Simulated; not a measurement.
Ag5Cu3In8Se16: results and run times by method

The system is a periodic cell of composition Ag5Cu3In8Se16. A run at the HSE06 level (64 atoms, 1×1×1 k mesh) needed 48 s, on one NVIDIA GB200 GPU and 8 threads of an Arm Neoverse V2. Every run below took under a minute.

Cell: 64 atoms, space group P1, edges of 11.852, 11.868 and 11.843 Å, angles of 90°, 26.03 Å³ per atom. Single point with forces, populations and analysis of states, run with an electronic-structure code. Settings: plane waves to 420 eV with PAW; a 1×1×1 k mesh; no spin polarisation. HSE06 took 48 s on one NVIDIA GB200 GPU and 8 threads of an Arm Neoverse V2. Result: gap 0.82 eV, largest force 0.652 eV/Å.

The forces show that the atoms are well away from equilibrium.

Starting cell: 64 atoms, space group P1, edges of 11.898, 11.898 and 11.769 Å, angles of 90°, 26.03 Å³ per atom. Relaxation of the atoms and part of the cell, computed with an electronic-structure code. Further output: populations. Settings: plane waves to 420 eV with PAW; a 1×1×1 shifted k mesh; no spin polarisation; symmetry off. PBEsol took 9.3 s on one NVIDIA GB200 GPU and 8 threads of an Arm Neoverse V2. Result: relaxed volume 26.03 Å³/atom, gap 0.92 eV.

The HSE06 run was launched with:
    dft run in.yaml --threads 8 --pin off --max-ram 118750MiB --runs-dir r --events-out ev --progress --plain --backend cuda --devices 0, --max-vram 170GiB

Each time is the wall time of a single run on a shared host, where other jobs can slow it. Other jobs may have used the GPU too. The program was a development build of December 2026, and later builds may differ in speed. Gaps are read on the k mesh, which can miss the band edges. Results belong to these settings; their convergence is not shown here.
